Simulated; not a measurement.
# BSi2H3F: results and run times by method

BSi2H3F (SMILES FB[SiH]=[SiH]) has 7 atoms, and is taken here as neutral and with spin multiplicity 2. A run at the CCSD(T)/def2-SVP level (79 basis functions) needed 32 s, on 1 thread of an Arm Neoverse N1. Every run below took under a minute.

Neighbour distances include: Si–Si 2.27 Å, B–Si 2.02 Å, B–F 1.32 Å, Si–H 1.50 to 1.52 Å. Single points, computed with an electronic-structure code. Settings: unrestricted. Each one ran with 1 thread of an Arm Neoverse N1.

| Method | Basis | Energy (hartree) | Correlation energy (hartree) | Dipole (D) | Wall time | Notes |
| --- | --- | --- | --- | --- | --- | --- |
| PBE0 | def2-TZVPD (190 functions) | −705.11688 | – | 0.94 | 41 s | also forces |
| MP2 | def2-TZVPP (188 functions) | −704.29726 | −0.53367 | – | 48 s | 12 frozen orbitals |
| CCSD(T) | def2-SVP (79 functions) | −703.89037 | −0.48296 | – | 32 s | 12 frozen orbitals |

No ratio to PBE0/def2-TZVPD is drawn for MP2/def2-TZVPP or CCSD(T)/def2-SVP, since the runs differ in settings. ⟨S²⟩ of the unrestricted determinant reaches 1.16, against 0.75 for a pure spin state.

Another geometry was used too. Neighbour distances include: Si–Si 2.25 Å, B–Si 1.94 Å, B–F 1.35 Å, Si–H 1.49 to 1.51 Å. Single point, computed with an electronic-structure code. Settings: def2-SVP (79 functions); unrestricted; no search from other starts. r²SCAN-D4 took 9.9 s on 1 thread of an Arm Neoverse N1. Result: energy −705.02062 hartree.

The CCSD(T)/def2-SVP run was launched with `dft run input.yaml --threads 1 --pin off --max-ram 2610MiB --events-out events.jsonl --progress --plain --runs-dir runs`.

Each time is the wall time of a single run on a host shared with other jobs, which makes it rough. The program was a development build of December 2026, and later builds may differ in speed. Unless noted, its times include a search for a lower state from other starts. Results belong to these settings; their convergence is not shown here.
